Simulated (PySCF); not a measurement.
# The cost of calculations on C2H7O3P

C2H7O3P has 13 atoms, and is taken here as neutral and with spin multiplicity 1. A run at the CCSD(T)/def2-SVP level (123 basis functions) needed 1.7 min in PySCF, on 2 threads of an Intel Xeon Platinum 8488C (Sapphire Rapids).

Neighbour distances: P–O 1.57 to 1.66 Å, C–C 1.39 Å, O–H 0.96 Å, C–H 1.08 to 1.30 Å. No bond of normal length joins PH2O3 and C2H5, which come within 1.40 Å. The geometry comes from a search for a transition state. Single points, run with PySCF 2.14.0. Settings: density fitting. Hardware for each run: 2 threads of an Intel Xeon Platinum 8488C (Sapphire Rapids).

| Method | Basis | Energy (hartree) | Correlation energy (hartree) | HOMO–LUMO gap (eV) | Dipole (D) | Wall time | Notes |
| --- | --- | --- | --- | --- | --- | --- | --- |
| PBE-D4 | def2-TZVPP (295 functions) | −647.08418 | – | 2.36 | 1.28 | 28 s |  |
| SVWN5 | def2-TZVPP (295 functions) | −643.98492 | – | 2.34 | 1.16 | 21 s |  |
| r²SCAN-D4 | def2-TZVPP (295 functions) | −647.39285 | – | 2.70 | 1.53 | 49 s |  |
| B3LYP-D4 | def2-TZVPP (295 functions) | −647.61054 | – | 3.99 | 1.61 | 21 s |  |
| PBE0-D4 | def2-TZVPP (295 functions) | −647.10899 | – | 4.37 | 1.72 | 20 s |  |
| ωB97M-V | def2-TZVPP (295 functions) | −647.44078 | – | 8.61 | 1.93 | 2.0 min |  |
| B2PLYP | def2-TZVPP (295 functions) | −647.22758 | – | – | – | 22 s | 10 frozen orbitals |
| MP2 | def2-TZVPP (295 functions) | −646.46643 | −1.23075 | – | – | 5.4 s | 10 frozen orbitals |
| CCSD(T) | def2-SVP (123 functions) | −645.76200 | −1.04425 | – | – | 1.7 min | 10 frozen orbitals |

On like hardware and at like settings, ωB97M-V/def2-TZVPP took about 4.2 times as long as PBE-D4/def2-TZVPP, B2PLYP/def2-TZVPP about 0.77 times and MP2/def2-TZVPP about 0.19 times. A ratio under one can come from fewer iterations or a quieter host. No ratio to PBE-D4/def2-TZVPP is drawn for CCSD(T)/def2-SVP, since the runs differ in settings.

The CCSD(T)/def2-SVP run was launched with `python input.py`.

Times are wall-clock times, each measured once on a shared host, where other jobs can slow it. The results hold for the settings shown, and need not be converged.
